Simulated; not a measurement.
# H2SO4: results and run times by method

H2SO4 has 7 atoms, and is taken here as neutral and with spin multiplicity 1. A run at the r²SCAN-D4/def2-SVP level (84 basis functions) needed 2.5 s, on 1 thread of an Arm Neoverse V1.

Neighbour distances: S–O 1.58 to 1.90 Å, O–O 1.37 to 1.46 Å, S–H 1.45 Å, O–H 0.97 Å. Single points, computed with an electronic-structure code. Each run used 1 thread of an Arm Neoverse V1.

| Method | Basis | Energy (hartree) | Wall time | Notes |
| --- | --- | --- | --- | --- |
| r²SCAN-D4 | def2-SVP (84 functions) | −699.45952 | 2.5 s | no search from other starts |
| HF | STO-3G (31 functions) | −689.36688 | 0.20 s |  |

No cost ratio is given, since the runs differ in settings.

The r²SCAN-D4/def2-SVP run was launched with `dft run input.yaml --threads 1 --pin off --max-ram 2610MiB --events-out events.jsonl --progress --plain --runs-dir runs`.

Times are wall-clock times, each measured once on a host shared with other jobs, which makes it rough. The program was a development build of December 2026, and later builds may differ in speed. Unless noted, its times include a search for a lower state from other starts. The results hold for the settings shown, and need not be converged.
